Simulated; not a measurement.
# Timings for NbNHClF2: r²SCAN and MP2

NbNHClF2 (SMILES [NH]=[Nb]([F])([F])[Cl]) has 6 atoms, and is taken here as neutral and with spin multiplicity 3, which need not be its ground state. A run at the MP2/ANO-RCC-VTZP level (206 basis functions) finished in 2.4 min, on 4 threads of an Arm Neoverse V1. Every run below took under five minutes.

Neighbour distances: Nb–Cl 2.24 Å, Nb–F 1.85 to 1.92 Å, Nb–N 1.74 Å, N–H 1.04 Å. The geometry need not be a minimum. Single point with forces, run with an electronic-structure code. Settings: ANO-RCC-VTZP (206 functions); restricted open-shell. MP2 (22 frozen orbitals) took 2.4 min on 4 threads of an Arm Neoverse V1. Result: energy −4533.82094 hartree, correlation energy −1.31664 hartree.

Another geometry was used too. Neighbour distances: Nb–Cl 2.35 Å, Nb–F 1.74 to 2.05 Å, Nb–N 1.94 Å, N–H 0.91 Å. The geometry need not be a minimum. Single point, computed with an electronic-structure code. Settings: def2-TZVP (176 functions); unrestricted; core potential. r²SCAN took 37 s on 4 threads of an Arm Neoverse V1. Result: energy −772.33259 hartree.

The MP2/ANO-RCC-VTZP run was launched with `dft run in.yaml --threads 4 --pin off --events-out ev --progress --plain --max-ram 10444MiB`.

Each time is the wall time of a single run on a shared host, where other jobs can slow it. The program was a development build of December 2026, and later builds may differ in speed. Unless noted, its times include a search for a lower state from other starts. Results belong to these settings; their convergence is not shown here.
